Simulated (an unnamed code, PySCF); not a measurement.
# The cost of calculations on C4H5Cl

C4H5Cl (SMILES CC#CCCl) has 10 atoms, and is taken here as neutral and with spin multiplicity 1. An NMR calculation at the PBE0/pcSseg-1 level (117 basis functions) finished in 7.5 s in PySCF, on 1 thread of an Arm Neoverse V1.

Neighbour distances: C–Cl 1.81 Å, C–C 1.20 to 1.44 Å, C–H 1.09 Å. NMR calculations with field gradients, run with PySCF 2.14.0 (with in-house routines). Settings: density fitting. Each run used 1 thread of an Arm Neoverse V1.
- revPBE (cc-pVDZ, 99 functions; continuum solvent, acetonitrile): 8.0 s; mean C shielding 144.3 ppm, mean H shielding 28.72 ppm, HOMO–LUMO gap 5.25 eV
- PBE0 (pcSseg-1, 117 functions): 7.5 s; mean C shielding 132.4 ppm, mean H shielding 28.78 ppm, HOMO–LUMO gap 7.54 eV

No cost ratio is given, since the runs differ in settings.

Neighbour distances: C–Cl 1.81 Å, C–C 1.20 to 1.44 Å, C–H 1.09 Å. Single point, computed with the unnamed code. Settings: def2-SVP (99 functions); no search from other starts. r²SCAN-D4 result: energy −615.17885 hartree.

The r²SCAN-D4/def2-SVP run was launched with `dft run input.yaml --threads 2 --pin off --max-ram 4350MiB --events-out events.jsonl --progress --plain --runs-dir runs`.

Each time is the wall time of a single run on a shared host, where other jobs can slow it. The results hold for the settings shown, and need not be converged.
